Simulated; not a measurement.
# How long does CCSD(T) take for C5H10OSi?

C5H10OSi (SMILES C=CC([SiH3])=COC) has 17 atoms, and is taken here as neutral and with spin multiplicity 1. A run at the CCSD(T)/def2-SVP level (152 basis functions) finished in 90 s, on 2 threads of an Intel Xeon at 2.5 GHz (Skylake/Cascade Lake). Every run below took under five minutes.

Neighbour distances include: Si–C 1.88 Å, C–O 1.35 to 1.41 Å, C–C 1.34 to 1.47 Å, Si–H 1.49 Å. Single points, computed with an electronic-structure code. Each run used 2 threads of an Intel Xeon at 2.5 GHz (Skylake/Cascade Lake).
- MP2 (def2-TZVPP, 368 functions; 11 frozen orbitals): 47 s; energy −560.19618 hartree, correlation energy −1.17988 hartree
- CCSD(T) (def2-SVP, 152 functions; 11 frozen orbitals): 90 s; energy −559.67776 hartree, correlation energy −1.06910 hartree

No cost ratio is given, since the runs differ in settings.

Another geometry was used too. Neighbour distances include: Si–C 1.88 Å, C–O 1.36 to 1.41 Å, C–C 1.33 to 1.45 Å, Si–H 1.47 Å. Single point, computed with an electronic-structure code. Settings: def2-SVP (152 functions); no search from other starts. r²SCAN-D4 took 6.0 s on 2 threads of an Intel Xeon at 2.5 GHz (Skylake/Cascade Lake). Result: energy −560.72820 hartree, HOMO–LUMO gap 4.02 eV.

The CCSD(T)/def2-SVP run was launched with `dft run input.yaml --threads 2 --pin off --max-ram 5220MiB --events-out events.jsonl --progress --plain --runs-dir runs`.

Times are wall-clock times, each measured once on a host shared with other jobs, which makes it rough. The times of the program are those of a development build of December 2026. Unless noted, its times include a search for a lower state from other starts. The results hold for the settings shown, and need not be converged.
